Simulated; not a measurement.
How long does CCSD(T) take for C6H7NO?

C6H7NO (SMILES C=CNc1ccco1) has 15 atoms, and is taken here as neutral and with spin multiplicity 1. A run at the CCSD(T)/def2-SVP level (147 basis functions) finished in 81 s, on 2 threads of an Arm Neoverse V2. Every run below took under five minutes.

Neighbour distances include: C–O 1.35 to 1.38 Å, C–N 1.38 Å, C–C 1.34 to 1.44 Å, N–H 1.01 Å. Single points, run with an electronic-structure code. Each one ran with 2 threads of an Arm Neoverse V2.

Method   Basis                       Energy (hartree)  Correlation energy (hartree)  Wall time  Notes
MP2      def2-TZVPP (346 functions)  −362.06393        −1.38825                      24 s       8 frozen orbitals
CCSD(T)  def2-SVP (147 functions)    −361.49591        −1.22656                      81 s       8 frozen orbitals

No cost ratio is given, since the runs differ in settings.

Another geometry was used too. Neighbour distances include: C–O 1.34 to 1.36 Å, C–N 1.37 to 1.38 Å, C–C 1.33 to 1.42 Å, N–H 1.01 Å. Single point, run with an electronic-structure code. Settings: def2-SVP (147 functions); no search from other starts. r²SCAN-D4 took 3.9 s on 2 threads of an Arm Neoverse V2. Result: energy −362.30399 hartree, HOMO–LUMO gap 4.05 eV.

The CCSD(T)/def2-SVP run was launched with:
    dft run input.yaml --threads 2 --pin off --max-ram 5220MiB --events-out events.jsonl --progress --plain --runs-dir runs

Each time is the wall time of a single run on a host shared with other jobs, which makes it rough. The times of the program are those of a development build of December 2026. Unless noted, its times include a search for a lower state from other starts. The results hold for the settings shown, and need not be converged.
